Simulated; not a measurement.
# The cost of calculations on C3H4BrNOSi

C3H4BrNOSi (SMILES [SiH3]c1coc(Br)n1) has 11 atoms, and is taken here as neutral and with spin multiplicity 1. A run at the CCSD(T)/def2-SVP level (140 basis functions) needed 18 s, on 2 threads of an Intel Xeon 6975P-C (Granite Rapids). Every run below took under a minute.

Neighbour distances include: C–Br 1.86 Å, Si–C 1.88 Å, C–O 1.36 to 1.37 Å, C–N 1.30 to 1.41 Å. Single points, run with an electronic-structure code. Each one ran with 2 threads of an Intel Xeon 6975P-C (Granite Rapids).

| Method | Basis | Energy (hartree) | Correlation energy (hartree) | Wall time | Notes |
| --- | --- | --- | --- | --- | --- |
| MP2 | def2-TZVPP (301 functions) | −3107.95492 | −1.29674 | 10 s | 19 frozen orbitals |
| CCSD(T) | def2-SVP (140 functions) | −3107.08904 | −1.13411 | 18 s | 19 frozen orbitals |

No ratio is drawn from the two times, since the runs differ in settings.

Another geometry was used too. Neighbour distances include: C–Br 1.85 Å, Si–C 1.88 Å, C–O 1.34 to 1.36 Å, C–N 1.29 to 1.38 Å. Single point, run with an electronic-structure code. Settings: def2-SVP (140 functions); no search from other starts. r²SCAN-D4 took 1.7 s on 2 threads of an Intel Xeon 6975P-C (Granite Rapids). Result: energy −3109.56513 hartree, HOMO–LUMO gap 5.07 eV.

The CCSD(T)/def2-SVP run was launched with `dft run input.yaml --threads 2 --pin off --max-ram 5220MiB --events-out events.jsonl --progress --plain --runs-dir runs`.

Times are wall-clock times, each measured once on a shared host, where other jobs can slow it. The program was a development build of December 2026, and later builds may differ in speed. Unless noted, its times include a search for a lower state from other starts. Results belong to these settings; their convergence is not shown here.
